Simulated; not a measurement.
# Timings for C3H11AlN: r²SCAN, CCSD(T) and more

C3H11AlN (SMILES CC[NH2+][AlH][CH3]) has 16 atoms, and is taken here with a charge of +1 and with spin multiplicity 1. A run at the CCSD(T)/def2-SVP level (129 basis functions) finished in 19 s, on 2 threads of an Arm Neoverse V1. Every run below took under a minute.

Neighbour distances include: Al–N 2.01 Å, Al–C 1.93 Å, C–N 1.53 Å, C–C 1.52 Å. Single points, run with an electronic-structure code. Each run used 2 threads of an Arm Neoverse V1.

| Method | Basis | Energy (hartree) | Correlation energy (hartree) | HOMO–LUMO gap (eV) | Wall time | Notes |
| --- | --- | --- | --- | --- | --- | --- |
| PBE0 | def2-SVPD (192 functions) | −417.39446 | – | 7.15 | 7.5 s | also forces |
| MP2 | def2-TZVPP (320 functions) | −417.09249 | −0.81933 | – | 9.9 s | 9 frozen orbitals |
| CCSD(T) | def2-SVP (129 functions) | −416.75245 | −0.75754 | – | 19 s | 9 frozen orbitals |

No ratio to PBE0/def2-SVPD is drawn for MP2/def2-TZVPP or CCSD(T)/def2-SVP, since the runs differ in settings.

Another geometry was used too. Neighbour distances include: Al–N 2.01 Å, Al–C 1.95 Å, C–N 1.49 Å, C–C 1.52 Å. Single point, computed with an electronic-structure code. Settings: def2-SVP (129 functions); no search from other starts. r²SCAN-D4 took 2.6 s on 2 threads of an Arm Neoverse V1. Result: energy −417.56824 hartree.

The CCSD(T)/def2-SVP run was launched with `dft run input.yaml --threads 2 --pin off --max-ram 4350MiB --events-out events.jsonl --progress --plain --runs-dir runs`.

Each time is the wall time of a single run on a host shared with other jobs, which makes it rough. The times of the program are those of a development build of December 2026. Unless noted, its times include a search for a lower state from other starts. Results belong to these settings; their convergence is not shown here.
